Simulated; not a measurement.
How long does r²SCAN take for C2H3GaLi?

C2H3GaLi has 7 atoms, and is taken here with a charge of −1 and with spin multiplicity 1. A run at the r²SCAN-D4/def2-SVPD level (114 basis functions) finished in 1.8 s, on 2 threads of an Arm Neoverse V2. Every run below took under ten seconds.

Neighbour distances include: Ga–C 2.18 Å, Li–Ga 2.70 Å, C–C 1.22 Å, C–H 1.07 Å. Single points, run with an electronic-structure code. Each one ran with 2 threads of an Arm Neoverse V2.

Method     Basis                      Energy (hartree)  Wall time  Notes
r²SCAN-D4  def2-SVPD (114 functions)  −2009.90870       1.8 s      no search from other starts
HF         STO-3G (36 functions)      −1984.47748       0.38 s

No cost ratio is given, since the runs differ in settings.

The r²SCAN-D4/def2-SVPD run was launched with:
    dft run input.yaml --threads 2 --pin off --max-ram 4350MiB --events-out events.jsonl --progress --plain --runs-dir runs

Times are wall-clock times, each measured once on a shared host, where other jobs can slow it. The program was a development build of December 2026, and later builds may differ in speed. Unless noted, its times include a search for a lower state from other starts. Results belong to these settings; their convergence is not shown here.
